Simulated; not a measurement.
# The cost of calculations on CH3LiN

CH3LiN (SMILES [Li][N]C) has 6 atoms, and is taken here as neutral and with spin multiplicity 2. A run at the CCSD(T)/def2-TZVPP level (123 basis functions) took 24 s, on 2 threads of an Arm Neoverse V2. Every run below took under a minute.

Neighbour distances: C–N 1.40 Å, Li–N 1.69 Å, C–H 1.11 Å. Single points, run with an electronic-structure code. Settings: def2-TZVPP (123 functions); unrestricted. Hardware for each run: 2 threads of an Arm Neoverse V2.

| Method | Energy (hartree) | Correlation energy (hartree) | Wall time | Notes |
| --- | --- | --- | --- | --- |
| PBE-D4 | −102.00520 | – | 6.5 s |  |
| r²SCAN-D4 | −102.08884 | – | 9.5 s |  |
| B3LYP-D4 | −102.16734 | – | 5.5 s |  |
| PBE0-D4 | −102.01617 | – | 4.1 s |  |
| ωB97M-V | −102.09420 | – | 17 s |  |
| CCSD(T) | −101.93216 | −0.43801 | 24 s | 2 frozen orbitals |

No ratio to PBE-D4 is drawn for the higher levels, because of different settings or searches for a lower state.

The CCSD(T) run was launched with `dft run in.yaml --threads 2 --pin off --events-out ev --progress --plain --max-ram 4352MiB`.

Each time is the wall time of a single run on a shared host, where other jobs can slow it. The program was a development build of December 2026, and later builds may differ in speed. Unless noted, its times include a search for a lower state from other starts. The results hold for the settings shown, and need not be converged.
